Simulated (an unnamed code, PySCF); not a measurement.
# What CCSD(T) cost for C6H10Cl

C6H10Cl (SMILES C=C[C+](C)CCCl) has 17 atoms, and is taken here with a charge of +1 and with spin multiplicity 1. A run at the CCSD(T)/def2-SVP level (152 basis functions) took 38 s in the unnamed code, on 4 threads of an Arm Neoverse V2.

Neighbour distances: C–Cl 1.79 Å, C–C 1.36 to 1.56 Å, C–H 1.09 to 1.12 Å. Single points, computed with the unnamed code. Hardware for each run: 4 threads of an Arm Neoverse V2.

| Method | Basis | Energy (hartree) | Correlation energy (hartree) | Wall time | Notes |
| --- | --- | --- | --- | --- | --- |
| MP2 | def2-TZVPP (368 functions) | −693.50434 | −1.16167 | 11 s | 11 frozen orbitals |
| CCSD(T) | def2-SVP (152 functions) | −692.97962 | −1.05110 | 38 s | 11 frozen orbitals |

No ratio is drawn from the two times, since the runs differ in settings.

Another geometry was used too. Neighbour distances: C–Cl 1.78 Å, C–C 1.35 to 1.55 Å, C–H 1.08 to 1.12 Å. Single points, run with PySCF 2.14.0 (with in-house routines). Settings: density fitting. Each one ran with 1 thread of an Intel Xeon at 2.5 GHz.

| Method | Basis | Energy (hartree) | HOMO–LUMO gap (eV) | Notes |
| --- | --- | --- | --- | --- |
| TPSS-D3(BJ) | def2-SV(P) (122 functions) | −694.38365 | 2.65 | continuum solvent, benzonitrile |
| M06-2X | ma-def2-SVP (180 functions) | −694.16854 | 6.62 | continuum solvent, dichloromethane |

The CCSD(T)/def2-SVP run was launched with `dft run input.yaml --threads 4 --pin off --max-ram 7830MiB --events-out events.jsonl --progress --plain --runs-dir runs`.

Each time is the wall time of a single run on a host shared with other jobs, which makes it rough. The unnamed code was a development build of December 2026, and later builds may differ in speed. Unless noted, its times include a search for a lower state from other starts. The results hold for the settings shown, and need not be converged.
